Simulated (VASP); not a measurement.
# Timings for FeSiS: PBE and PBE0

The system is a crystal of composition FeSiS. A run at the PBE0 level (6 atoms, 3×3×1 k mesh) took 9.9 min in VASP, with 1 MPI rank on an Intel Xeon.

Cell: 6 atoms, space group P4/nmm, edges of 3.399, 3.399 and 7.727 Å, angles of 90°, 14.88 Å³ per atom. Single point with forces, stress, populations and fields on a grid, run with VASP 6.6.1. Settings: plane waves to 520 eV with PAW (Fe, S, Si); a 3×3×1 k mesh; spin-polarised. PBE0 took 9.9 min with 1 MPI rank on an Intel Xeon. Result: no gap, pressure −0.9 GPa, largest force 0.219 eV/Å, net moment 8.00 μB.

The time of PBE0 includes a first step with PBE, which took 27 s.

Another cell: 6 atoms, space group P4/nmm, edges of 3.486, 3.486 and 6.429 Å, angles of 90°, 13.02 Å³ per atom. Single point with forces, stress, populations and fields on a grid, run with VASP 6.6.1. Settings: plane waves to 520 eV with PAW (Fe, S, Si); a 5×5×3 k mesh; noncollinear spin. PBE took 23 min with 1 MPI rank on an Intel Xeon Platinum 8559C (Emerald Rapids). Result: no gap, pressure 2.7 GPa, largest force 0.038 eV/Å.

Each step of the PBE0 run was launched with `mpirun -np 1 vasp_std > vasp.out`.

Times are wall-clock times, each measured once on a host shared with other jobs, which makes it rough. The 3×3×1 mesh is coarse, and a denser one would cost more. Some runs may not have reached the lowest state. Results belong to these settings; their convergence is not shown here.
